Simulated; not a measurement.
What PBE and CCSD(T) cost for C5H6Cl3NZr

C5H6Cl3NZr has 16 atoms, and is taken here as neutral and with spin multiplicity 1. A run at the CCSD(T)/def2-TZVPP level (452 basis functions) needed 86 s, on one NVIDIA H100 GPU and 2 threads of an AMD EPYC 7R13 (Zen 3), building on an earlier run.

Neighbour distances include: Zr–Cl 2.37 to 2.38 Å, Zr–C 2.48 to 2.54 Å, C–N 1.38 Å, C–C 1.42 to 1.43 Å. Single points, computed with an electronic-structure code. Settings: no search from other starts.

Method     Basis                       Energy (hartree)  Correlation energy (hartree)  HOMO–LUMO gap (eV)  Dipole (D)  Wall time  Hardware                                            Notes
PBE-D4     def2-TZVP (373 functions)   −1676.12937       –                             3.03                4.32        3.6 s      1 × NVIDIA H100 + 2 threads, AMD EPYC 7R13 (Zen 3)  core potential; started from an earlier run; also forces
r²SCAN-D4  def2-TZVP (373 functions)   −1676.78003       –                             3.32                4.46        5.5 s      1 × NVIDIA H100 + 2 threads, AMD EPYC 7R13 (Zen 3)  core potential; started from an earlier run; also forces
HF         STO-3G (90 functions)       −5111.65404       –                             11.72               –           2.1 s      2 threads, AMD EPYC 7R13 (Zen 3)
HSE06-D4   def2-TZVP (373 functions)   −1676.19522       –                             4.11                –           3.6 s      1 × NVIDIA H100 + 2 threads, AMD EPYC 7R13 (Zen 3)  core potential; started from an earlier run
PBE0-D4    def2-TZVP (373 functions)   −1676.23398       –                             4.87                –           2.4 s      1 × NVIDIA H100 + 2 threads, AMD EPYC 7R13 (Zen 3)  core potential; started from an earlier run
ωB97X-V    def2-TZVP (373 functions)   −1676.66801       –                             9.02                –           4.6 s      1 × NVIDIA H100 + 2 threads, AMD EPYC 7R13 (Zen 3)  core potential; started from an earlier run
PBE-QIDH   def2-TZVP (373 functions)   −1675.85518       –                             –                   –           4.4 s      1 × NVIDIA H100 + 2 threads, AMD EPYC 7R13 (Zen 3)  21 frozen orbitals; core potential; started from an earlier run
MP2        def2-TZVP (373 functions)   −1674.60849       −1.88915                      –                   –           3.7 s      1 × NVIDIA H100 + 2 threads, AMD EPYC 7R13 (Zen 3)  21 frozen orbitals; core potential; started from an earlier run
RPA@PBE    def2-TZVP (373 functions)   −1675.53437       −2.93447                      –                   –           5.5 s      1 × NVIDIA H100 + 2 threads, AMD EPYC 7R13 (Zen 3)  21 frozen orbitals; core potential; started from an earlier run
CCSD(T)    def2-TZVPP (452 functions)  −1674.82590       −2.09924                      –                   –           86 s       1 × NVIDIA H100 + 2 threads, AMD EPYC 7R13 (Zen 3)  21 frozen orbitals; core potential; started from an earlier run

No ratio to PBE-D4/def2-TZVP is drawn for the higher levels, because of different settings or a start from an earlier run.

The CCSD(T)/def2-TZVPP run was launched with:
    dft run in.yaml --threads 2 --pin off --events-out ev --progress --plain --max-ram 22528MiB --backend cuda --devices 0, --max-vram 18GiB

Each time is the wall time of a single run on a shared host, where other jobs can slow it. Other jobs may have used the GPU too. The times of the program are those of a development build of December 2026. Results belong to these settings; their convergence is not shown here.
